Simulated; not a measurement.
# Timings for C2H8SeSi: LDA, CCSD(T) and more

C2H8SeSi (SMILES C[Se]C[SiH3]) has 12 atoms, and is taken here as neutral and with spin multiplicity 1. A run at the CCSD(T)/def2-TZVPP level (264 basis functions) needed 2.4 min, on 4 threads of an Intel Xeon at 2.8 GHz. Every run below took under five minutes.

Neighbour distances: C–Se 1.94 Å, Si–C 1.88 Å, Si–H 1.49 Å, C–H 1.09 Å. Single points, computed with an electronic-structure code. Hardware for each run: 4 threads of an Intel Xeon at 2.8 GHz.

| Method | Basis | Energy (hartree) | Correlation energy (hartree) | HOMO–LUMO gap (eV) | Dipole (D) | Wall time | Notes |
| --- | --- | --- | --- | --- | --- | --- | --- |
| LDA | def2-TZVPP (264 functions) | −2766.72899 | – | 4.16 | – | 1.5 s |  |
| revPBE-D4 | def2-TZVPP (264 functions) | −2771.84637 | – | 4.31 | – | 2.2 s |  |
| B97M-V | def2-TZVPP (264 functions) | −2771.59350 | – | 4.79 | – | 8.0 s |  |
| r²SCAN-D4 | def2-TZVPP (264 functions) | −2772.01508 | – | 4.78 | 1.92 | 4.7 s | also forces |
| HSE06-D4 | def2-TZVPP (264 functions) | −2771.59342 | – | 5.50 | – | 3.9 s |  |
| PBE0-D4 | def2-TZVPP (264 functions) | −2771.60306 | – | 6.27 | – | 3.7 s |  |
| ωB97X-V | def2-TZVPP (264 functions) | −2771.81681 | – | 10.61 | – | 8.5 s |  |
| PBE-QIDH | def2-TZVPP (264 functions) | −2771.18504 | – | – | – | 6.5 s | 16 frozen orbitals |
| MP2 | def2-QZVPP (513 functions) | −2770.36075 | −1.09606 | – | – | 27 s | 16 frozen orbitals |
| RPA@PBE | def2-TZVPP (264 functions) | −2770.43678 | −1.28728 | – | – | 4.7 s | 16 frozen orbitals |
| CCSD(T) | def2-TZVPP (264 functions) | −2770.04625 | −0.84201 | – | – | 2.4 min | 16 frozen orbitals |

With matching settings and hardware, PBE-QIDH/def2-TZVPP took about 4.5 times as long as LDA/def2-TZVPP, RPA@PBE/def2-TZVPP about 3.2 times and CCSD(T)/def2-TZVPP about 97 times. No ratio to LDA/def2-TZVPP is drawn for r²SCAN-D4/def2-TZVPP or MP2/def2-QZVPP, since the runs differ in settings.

The CCSD(T)/def2-TZVPP run was launched with `dft run in.yaml --threads 4 --pin off --events-out ev --progress --plain --max-ram 10444MiB`.

Each time is the wall time of a single run on a shared host, where other jobs can slow it. The times of the program are those of a development build of December 2026. Unless noted, its times include a search for a lower state from other starts. The results hold for the settings shown, and need not be converged.
